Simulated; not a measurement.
How long does PBE0 take for BNH5OBr?

BNH5OBr has 9 atoms, and is taken here as neutral and with spin multiplicity 1. A geometry optimisation at the PBE0/def2-SVP level (99 basis functions) needed 27 s, on 2 threads of an Arm Neoverse V1. Every run below took under a minute.

Neighbour distances at the start include: B–O 1.36 Å, B–N 1.48 Å, Br–H 1.50 Å, O–H 0.96 Å. No bond of normal length joins BNH4O and HBr, which come within 2.25 Å. Geometry optimisation, computed with an electronic-structure code. Settings: def2-SVP (99 functions). PBE0 took 27 s on 2 threads of an Arm Neoverse V1. Result: energy −2731.17944 hartree, dipole 3.19 D.

Neighbour distances at the start include: B–O 1.40 Å, B–N 1.41 Å, Br–H 1.51 Å, O–H 0.98 Å. No bond of normal length joins BNH4O and HBr, which come within 2.20 Å. Geometry optimisation, computed with an electronic-structure code. Settings: def2-SVP (99 functions). revPBE took 42 s on 2 threads of an Arm Neoverse V1. Result: energy −2731.38379 hartree, dipole 5.31 D.

The PBE0 run was launched with:
    dft run input.yaml --threads 2 --pin off --max-ram 3072MiB --backend cpu --events-out ev --progress --plain --runs-dir out

Times are wall-clock times, each measured once on a shared host, where other jobs can slow it. The program was a development build of December 2026, and later builds may differ in speed. Unless noted, its times include a search for a lower state from other starts. Results belong to these settings; their convergence is not shown here.
